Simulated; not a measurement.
Timings for Si4F2: PBE, B3LYP and more

Si4F2 has 6 atoms, and is taken here with a charge of +1 and with spin multiplicity 2. A run at the B3LYP-D4/def2-TZVP level (210 basis functions) took 9.0 s, on 4 threads of an Arm Neoverse V1, building on an earlier run.

Neighbour distances: Si–Si 2.22 to 2.39 Å, Si–F 1.62 to 1.65 Å. Single points, computed with an electronic-structure code. Settings: def2-TZVP (210 functions); unrestricted; no search from other starts. Each one ran with 4 threads of an Arm Neoverse V1.

Method    Energy (hartree)  Wall time  Notes
PBE-D4    −1356.76181       4.4 s      started from an earlier run
B3LYP-D4  −1357.58452       9.0 s      started from an earlier run
PBE0-D4   −1356.83709       13 s

No ratio to PBE-D4 is drawn for B3LYP-D4 or PBE0-D4, because of different settings or a start from an earlier run.

The B3LYP-D4 run was launched with:
    dft run in.yaml --threads 4 --pin off --events-out ev --progress --plain --max-ram 4787MiB

Times are wall-clock times, each measured once on a shared host, where other jobs can slow it. The program was a development build of December 2026, and later builds may differ in speed. Results belong to these settings; their convergence is not shown here.
